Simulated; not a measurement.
# Timings for GaPHCl: PBE, CCSDT(Q) and more

GaPHCl has 4 atoms, and is taken here as neutral and with spin multiplicity 1. A run at the CCSDT(Q)/cc-pVDZ level (68 basis functions) needed 4.8 s, on one NVIDIA H100 GPU and 2 threads of an AMD EPYC 7R13 (Zen 3). Every run below took under a minute.

Neighbour distances: Ga–Cl 2.18 Å, Ga–P 2.41 Å, P–H 1.43 Å. Single points, computed with an electronic-structure code. Settings: cc-pVDZ (68 functions).

| Method | Energy (hartree) | Correlation energy (hartree) | Dipole (D) | Wall time | Hardware | Notes |
| --- | --- | --- | --- | --- | --- | --- |
| PBE | −2726.34889 | – | – | 17 s | 1 thread, AMD EPYC 7R13 (Zen 3) | unrestricted |
| r²SCAN | −2726.91652 | – | 2.52 | 36 s | 1 thread, AMD EPYC 7R13 (Zen 3) | unrestricted; also forces |
| HF | −2724.07506 | – | – | 9.5 s | 1 thread, AMD EPYC 7R13 (Zen 3) | unrestricted |
| B3LYP | −2727.06824 | – | – | 30 s | 1 thread, AMD EPYC 7R13 (Zen 3) | unrestricted |
| CAM-B3LYP | −2727.11657 | – | – | 20 s | 1 thread, AMD EPYC 7R13 (Zen 3) | unrestricted |
| ωB97M-V | −2726.83296 | – | 2.56 | 56 s | 1 thread, AMD EPYC 7R13 (Zen 3) | unrestricted; also forces |
| B2PLYP | −2726.28696 | – | – | 20 s | 1 thread, AMD EPYC 7R13 (Zen 3) | 24 frozen orbitals; unrestricted |
| RPA@PBE | −2724.52874 | −0.52281 | – | 27 s | 1 thread, AMD EPYC 7R13 (Zen 3) | 24 frozen orbitals; unrestricted |
| CCSD(T) | −2724.39108 | −0.35654 | – | 18 s | 1 thread, AMD EPYC 7R13 (Zen 3) | 24 frozen orbitals; also forces |
| CCSDT(Q) | −2724.39433 | −0.35978 | – | 4.8 s | 1 × NVIDIA H100 + 2 threads, AMD EPYC 7R13 (Zen 3) | 24 frozen orbitals |

No ratio to PBE is drawn for the higher levels, because of different hardware or settings or searches for a lower state. ⟨S²⟩ of the unrestricted determinant reaches 1.04, against 0.00 for a pure spin state. CCSDT(Q) lies 3.25 millihartree below CCSD(T).

The CCSDT(Q) run was launched with `dft run in.yaml --threads 2 --pin off --events-out ev --progress --plain --max-ram 24576MiB --backend cuda --devices 0, --max-vram 18GiB`.

Times are wall-clock times, each measured once on a host shared with other jobs, which makes it rough. Other jobs may have used the GPU too. The times of the program are those of a development build of December 2026. Unless noted, its times include a search for a lower state from other starts. The results hold for the settings shown, and need not be converged.
